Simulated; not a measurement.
# Timings for C2H6O2Sn: LDA, CCSD(T) and more

C2H6O2Sn (SMILES C[O][Sn][O]C) has 11 atoms, and is taken here as neutral and with spin multiplicity 1. A run at the CCSD(T)/def2-TZVPP level (258 basis functions) needed 4.3 min, on 4 threads of an Arm Neoverse V2. Every run below took under five minutes.

Neighbour distances: Sn–O 1.97 Å, C–O 1.40 Å, C–H 1.10 Å. Single points, run with an electronic-structure code. Settings: core potential. Each one ran with 4 threads of an Arm Neoverse V2.

| Method | Basis | Energy (hartree) | Correlation energy (hartree) | HOMO–LUMO gap (eV) | Dipole (D) | Wall time | Notes |
| --- | --- | --- | --- | --- | --- | --- | --- |
| LDA | def2-TZVPP (258 functions) | −442.53493 | – | 3.38 | – | 1.2 s |  |
| revPBE-D4 | def2-TZVPP (258 functions) | −444.69634 | – | 3.46 | – | 2.0 s |  |
| B97M-V | def2-TZVPP (258 functions) | −444.64981 | – | 3.83 | – | 9.0 s |  |
| r²SCAN-D4 | def2-TZVPP (258 functions) | −444.65490 | – | 3.82 | 0.33 | 4.6 s | also forces |
| HSE06-D4 | def2-TZVPP (258 functions) | −444.43291 | – | 4.76 | – | 3.1 s |  |
| PBE0-D4 | def2-TZVPP (258 functions) | −444.44648 | – | 5.52 | – | 2.8 s |  |
| ωB97X-V | def2-TZVPP (258 functions) | −444.60045 | – | 9.73 | – | 7.5 s |  |
| B2PLYP | def2-TZVPP (258 functions) | −444.31940 | – | – | – | 6.0 s | 8 frozen orbitals |
| MP2 | def2-QZVPP (490 functions) | −443.85052 | −1.41303 | – | – | 20 s | 8 frozen orbitals |
| RPA@PBE | def2-TZVPP (258 functions) | −444.09902 | −1.74926 | – | – | 7.0 s | 8 frozen orbitals |
| CCSD(T) | def2-TZVPP (258 functions) | −443.62052 | −1.19705 | – | – | 4.3 min | 8 frozen orbitals |

On like hardware and at like settings, B2PLYP/def2-TZVPP took about 4.8 times as long as LDA/def2-TZVPP, RPA@PBE/def2-TZVPP about 5.6 times and CCSD(T)/def2-TZVPP about 210 times. No ratio to LDA/def2-TZVPP is drawn for r²SCAN-D4/def2-TZVPP or MP2/def2-QZVPP, since the runs differ in settings.

The CCSD(T)/def2-TZVPP run was launched with `dft run in.yaml --threads 4 --pin off --events-out ev --progress --plain --max-ram 10444MiB`.

Times are wall-clock times, each measured once on a host shared with other jobs, which makes it rough. The program was a development build of December 2026, and later builds may differ in speed. Unless noted, its times include a search for a lower state from other starts. Results belong to these settings; their convergence is not shown here.
